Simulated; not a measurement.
# How long does CCSD(T) take for CHF2GaO?

CHF2GaO (SMILES FC(F)[O][Ga]) has 6 atoms, and is taken here as neutral and with spin multiplicity 1. A run at the CCSD(T)/def2-SVP level (93 basis functions) finished in 7.2 s, on 2 threads of an Arm Neoverse V1. Every run below took under ten seconds.

Neighbour distances: Ga–O 1.89 Å, C–F 1.39 Å, C–O 1.32 Å, C–H 1.09 Å. Single points, computed with an electronic-structure code. Each one ran with 2 threads of an Arm Neoverse V1.

| Method | Basis | Energy (hartree) | Correlation energy (hartree) | HOMO–LUMO gap (eV) | Dipole (D) | Wall time | Notes |
| --- | --- | --- | --- | --- | --- | --- | --- |
| PBE0 | def2-TZVPD (220 functions) | −2238.09449 | – | 6.05 | 2.31 | 7.2 s | also forces |
| MP2 | def2-TZVPP (186 functions) | −2236.71864 | −1.08885 | – | – | 3.6 s | 13 frozen orbitals |
| CCSD(T) | def2-SVP (93 functions) | −2235.89436 | −0.90028 | – | – | 7.2 s | 13 frozen orbitals |

No ratio to PBE0/def2-TZVPD is drawn for MP2/def2-TZVPP or CCSD(T)/def2-SVP, since the runs differ in settings.

Another geometry was used too. Neighbour distances: Ga–O 2.07 Å, C–F 1.44 Å, C–O 1.25 Å, C–H 1.10 Å. Single point, computed with an electronic-structure code. Settings: def2-SVP (93 functions); no search from other starts. r²SCAN-D4 took 1.5 s on 2 threads of an Arm Neoverse V1. Result: energy −2237.87163 hartree.

The CCSD(T)/def2-SVP run was launched with `dft run input.yaml --threads 2 --pin off --max-ram 4350MiB --events-out events.jsonl --progress --plain --runs-dir runs`.

Each time is the wall time of a single run on a host shared with other jobs, which makes it rough. The times of the program are those of a development build of December 2026. Unless noted, its times include a search for a lower state from other starts. The results hold for the settings shown, and need not be converged.
